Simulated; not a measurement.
# CaEuZn2 at 2 levels of theory: results, times and hardware

The system is a crystal of composition CaEuZn2. A relaxation of cell and atoms at the r²SCAN level (4 atoms, 12×12×12 k mesh) needed 5.0 min, on 1 thread of an Arm Neoverse V2. Every run below took under ten minutes.

Starting cell: 4 atoms, space group Fm-3m, edges of 5.226 Å, angles of 60°, 25.24 Å³ per atom. Relaxations of cell and atoms, run with an electronic-structure code. Further output: populations. Settings: a 12×12×12 k mesh; spin-polarised. Each one ran with 1 thread of an Arm Neoverse V2.

| Method | Basis | Relaxed volume (Å³/atom) | Gap (eV) | Net moment (μB) | Wall time |
| --- | --- | --- | --- | --- | --- |
| PBE | PAW, 420 eV | 25.44 | none | 7.09 | 99 s |
| r²SCAN | PAW, 500 eV | 25.05 | none | 7.21 | 5.0 min |

No ratio is drawn from the two times, since the runs differ in settings.

The r²SCAN run was launched with `dft run input.yaml --threads 1 --pin off --max-ram 2560MiB --backend cpu --events-out ev --progress --plain --runs-dir out`.

Times are wall-clock times, each measured once on a host shared with other jobs, which makes it rough. The program was a development build of December 2026, and later builds may differ in speed. With spin, its times can include a search for a lower state. Some runs may not have reached the lowest state. The results hold for the settings shown, and need not be converged.
